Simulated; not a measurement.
# What r²SCAN and PBE0 cost for CH11BO2Si3

CH11BO2Si3 (SMILES BC[SiH2]O[SiH2]O[SiH3]) has 18 atoms, and is taken here as neutral and with spin multiplicity 3, which need not be its ground state. A run at the PBE0/def2-SVPD level (246 basis functions) took 49 s, on 4 threads of an Arm Neoverse V2. Every run below took under a minute.

Neighbour distances include: Si–O 1.65 to 1.66 Å, Si–C 1.89 Å, B–C 1.54 Å, Si–H 1.48 to 1.49 Å. Single point, run with an electronic-structure code. Settings: def2-SVPD (246 functions); unrestricted. PBE0 took 49 s on 4 threads of an Arm Neoverse V2. Result: energy −1087.41031 hartree.

Another geometry was used too. Neighbour distances include: Si–O 1.61 to 1.62 Å, Si–C 1.92 Å, B–C 1.54 Å, Si–H 1.45 to 1.47 Å. Single point, run with an electronic-structure code. Settings: def2-SVP (165 functions); unrestricted; no search from other starts. r²SCAN-D4 took 6.3 s on 4 threads of an Arm Neoverse V2. Result: energy −1087.81531 hartree.

The PBE0/def2-SVPD run was launched with `dft run input.yaml --threads 4 --pin off --max-ram 7830MiB --events-out events.jsonl --progress --plain --runs-dir runs`.

Each time is the wall time of a single run on a shared host, where other jobs can slow it. The program was a development build of December 2026, and later builds may differ in speed. Unless noted, its times include a search for a lower state from other starts. Results belong to these settings; their convergence is not shown here.
